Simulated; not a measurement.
# Au6Ag: results and run times by method

Au6Ag has 7 atoms, and is taken here with a charge of −1 and with spin multiplicity 1. A run at the RPA@PBE/def2-TZVPD level (298 basis functions) needed 44 s, on 4 threads of an Arm Neoverse V1, building on an earlier run. Every run below took under a minute.

Neighbour distances: Au–Au 2.71 to 3.02 Å, Au–Ag 2.71 to 2.93 Å. Single points, computed with an electronic-structure code. Settings: def2-TZVPD (298 functions); no search from other starts; core potential; started from an earlier run. Hardware for each run: 4 threads of an Arm Neoverse V1.

| Method | Energy (hartree) | Correlation energy (hartree) | HOMO–LUMO gap (eV) | Wall time | Notes |
| --- | --- | --- | --- | --- | --- |
| PBE-D4 | −962.04972 | – | 1.35 | 12 s | also forces |
| r²SCAN-D4 | −962.16778 | – | 1.48 | 26 s |  |
| PBE0-D4 | −961.71744 | – | 2.51 | 28 s |  |
| r²SCAN0-D4 | −961.73424 | – | 2.61 | 37 s |  |
| r²SCANh-D4 | −961.99249 | – | 1.94 | 36 s |  |
| MP2 | −958.36665 | −3.32482 | – | 27 s | no frozen orbitals |
| RPA@PBE | −958.95815 | −4.09442 | – | 44 s | no frozen orbitals |

No ratio to PBE-D4 is drawn for the higher levels, since the runs differ in settings.

The RPA@PBE run was launched with `dft run in.yaml --threads 4 --pin off --events-out ev --progress --plain --max-ram 4787MiB`.

Times are wall-clock times, each measured once on a host shared with other jobs, which makes it rough. The program was a development build of December 2026, and later builds may differ in speed. The results hold for the settings shown, and need not be converged.
